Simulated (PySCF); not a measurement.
# What PBE0 and B3LYP cost for C12H32Si3

C12H32Si3 (SMILES C[Si](C)(C)CC[Si](C)(C)CC[Si](C)(C)C) has 47 atoms, and is taken here as neutral and with spin multiplicity 1. An NMR calculation at the B3LYP/pcSseg-2 level (1009 basis functions) needed 1.7 min in PySCF, on 4 threads of an Arm Neoverse V2. Every run below took under five minutes.

Neighbour distances: Si–C 1.88 to 1.89 Å, C–C 1.54 Å, C–H 1.10 to 1.11 Å. NMR calculations, computed with PySCF 2.14.0 (with in-house routines). Settings: pcSseg-2 (1009 functions); density fitting. Hardware for each run: 4 threads of an Arm Neoverse V2.
- B3LYP: 1.7 min; mean C shielding 177.6 ppm, mean H shielding 31.33 ppm, HOMO–LUMO gap 6.67 eV
- PBE0: 98 s; mean C shielding 182.9 ppm, mean H shielding 31.18 ppm, HOMO–LUMO gap 7.10 eV

No cost ratio is given, since the runs differ in settings.

Times are wall-clock times, each measured once on a shared host, where other jobs can slow it. Results belong to these settings; their convergence is not shown here.
